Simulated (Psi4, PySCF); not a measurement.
# How long does TPSSh take for CH2FNOSn?

CH2FNOSn has 7 atoms, and is taken here with a charge of +1 and with spin multiplicity 2. A run at the TPSSh/ccECP-cc-pVTZ level (173 basis functions) finished in 5.1 min in PySCF, on 1 thread of an Arm Neoverse V1.

Neighbour distances include: Sn–F 1.91 Å, Sn–N 2.00 Å, C–O 1.16 Å, C–N 1.20 Å. Single point, computed with PySCF 2.14.0. Settings: ccECP-cc-pVTZ (173 functions); unrestricted; core potential. TPSSh took 5.1 min on 1 thread of an Arm Neoverse V1. Result: energy −60.25037 hartree.

Another geometry was used too. Neighbour distances include: Sn–F 1.98 Å, Sn–N 2.05 Å, C–O 1.18 Å, C–N 1.22 Å. Single point, computed with Psi4 1.11. Settings: def2-SVPD (134 functions); unrestricted; density fitting; core potential; PBE. Result: energy −482.60986 hartree.

The TPSSh/ccECP-cc-pVTZ run was launched with `OMP_NUM_THREADS=1 python input.py`.

Each time is the wall time of a single run on a shared host, where other jobs can slow it. Results belong to these settings; their convergence is not shown here.
